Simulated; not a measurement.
# Timings for C5H8SSe: HF and r²SCAN

C5H8SSe (SMILES CSC1=CCC[Se]1) has 15 atoms, and is taken here as neutral and with spin multiplicity 1. A run at the r²SCAN-D4/def2-SVP level (160 basis functions) finished in 2.8 s, on 4 threads of an Arm Neoverse V1.

Neighbour distances: C–Se 1.93 to 1.97 Å, C–S 1.75 to 1.82 Å, C–C 1.33 to 1.53 Å, C–H 1.08 to 1.10 Å. Single points, run with an electronic-structure code. Each run used 4 threads of an Arm Neoverse V1.
- r²SCAN-D4 (def2-SVP, 160 functions; no search from other starts): 2.8 s; energy −2994.35872 hartree
- HF (STO-3G, 60 functions): 0.30 s; energy −2958.41979 hartree

No cost ratio is given, since the runs differ in settings.

The r²SCAN-D4/def2-SVP run was launched with `dft run input.yaml --threads 4 --pin off --max-ram 7830MiB --events-out events.jsonl --progress --plain --runs-dir runs`.

Times are wall-clock times, each measured once on a shared host, where other jobs can slow it. The times of the program are those of a development build of December 2026. Unless noted, its times include a search for a lower state from other starts. The results hold for the settings shown, and need not be converged.
